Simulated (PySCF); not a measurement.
# C4H7ClO at 2 levels of theory: results, times and hardware

C4H7ClO (SMILES ClC1CCOC1) has 13 atoms, and is taken here as neutral and with spin multiplicity 1. A TDDFT calculation at the PBE0/def2-SVPD level (186 basis functions) took 36 s in PySCF, on 1 thread of an Arm Neoverse N1. Every run below took under a minute.

Neighbour distances: C–Cl 1.78 Å, C–O 1.41 Å, C–C 1.53 to 1.54 Å, C–H 1.09 to 1.10 Å. TDDFT calculations with polarisability, computed with PySCF 2.14.0 (with in-house routines). Settings: density fitting.
- B97-D (IGLO-II, 187 functions; 3 singlets; continuum solvent, acetonitrile): 15 s on 1 thread of an Arm Neoverse V1; lowest singlet excitation 5.91 eV, HOMO–LUMO gap 5.84 eV
- PBE0 (def2-SVPD, 186 functions; 6 singlets and 2 triplets): 36 s on 1 thread of an Arm Neoverse N1; lowest singlet excitation 6.93 eV, HOMO–LUMO gap 8.18 eV

No cost ratio is given, since the runs differ in hardware and settings.

Times are wall-clock times, each measured once on a shared host, where other jobs can slow it. The results hold for the settings shown, and need not be converged.
